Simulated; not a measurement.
# The cost of calculations on Si19H28

Si19H28 has 47 atoms, and is taken here with a charge of +1 and with spin multiplicity 2. A run at the PBE0-D4/def2-TZVP level (871 basis functions) took 69 s, on one NVIDIA H100 GPU and 2 threads of an AMD EPYC 7R13 (Zen 3). Every run below took under five minutes.

Neighbour distances: Si–Si 2.35 to 2.36 Å, Si–H 1.50 to 1.51 Å. Single points, computed with an electronic-structure code. Settings: def2-TZVP (871 functions); unrestricted; no search from other starts; density fitting. Hardware for each run: one NVIDIA H100 GPU and 2 threads of an AMD EPYC 7R13 (Zen 3).

| Method | Energy (hartree) | Wall time | Notes |
| --- | --- | --- | --- |
| PBE-D4 | −5514.52270 | 36 s | started from an earlier run |
| B97M-V | −5515.89785 | 64 s | started from an earlier run |
| PBE0-D4 | −5515.05700 | 69 s |  |

No ratio to PBE-D4 is drawn for B97M-V or PBE0-D4, because of different settings or a start from an earlier run.

The PBE0-D4 run was launched with `dft run in.yaml --threads 2 --pin off --events-out ev --progress --plain --max-ram 22528MiB --backend cuda --devices 0, --max-vram 18GiB`.

Each time is the wall time of a single run on a shared host, where other jobs can slow it. Other jobs may have used the GPU too. The times of the program are those of a development build of December 2026. Results belong to these settings; their convergence is not shown here.
